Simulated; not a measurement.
# How long does CCSD(T) take for BH2O2?

BH2O2 has 5 atoms, and is taken here as neutral and with spin multiplicity 2. A run at the CCSD(T)/def2-TZVP level (105 basis functions) needed 20 s, on 1 thread of an Arm Neoverse V2. Every run below took under a minute.

Neighbour distances: B–O 1.34 to 1.35 Å, O–H 0.96 to 0.97 Å. Single points, computed with an electronic-structure code. Settings: def2-TZVP (105 functions); unrestricted. Each one ran with 1 thread of an Intel Xeon 6975P-C (Granite Rapids).

| Method | Energy (hartree) | Correlation energy (hartree) | Wall time | Notes |
| --- | --- | --- | --- | --- |
| PBE | −176.40605 | – | 1.0 s |  |
| r²SCAN | −176.51785 | – | 2.1 s |  |
| HF | −175.69851 | – | 0.44 s |  |
| B3LYP | −176.61099 | – | 1.2 s |  |
| ωB97M-V | −176.54623 | – | 3.9 s |  |
| MP2 | −176.24504 | −0.54653 | 0.68 s | 3 frozen orbitals |

No ratio to PBE is drawn for the higher levels, because of searches for a lower state.

Neighbour distances: B–O 1.34 to 1.35 Å, O–H 0.96 to 0.97 Å. Single point, computed with an electronic-structure code. Settings: def2-TZVP (105 functions); unrestricted. CCSD(T) (3 frozen orbitals) took 20 s on 1 thread of an Arm Neoverse V2. Result: energy −176.27447 hartree, correlation energy −0.57596 hartree.

The CCSD(T) run was launched with `dft run input.yaml --threads 1 --pin off --max-ram 2610MiB --events-out events.jsonl --progress --plain --runs-dir runs`.

Each time is the wall time of a single run on a host shared with other jobs, which makes it rough. The times of the program are those of a development build of December 2026. Unless noted, its times include a search for a lower state from other starts. Results belong to these settings; their convergence is not shown here.
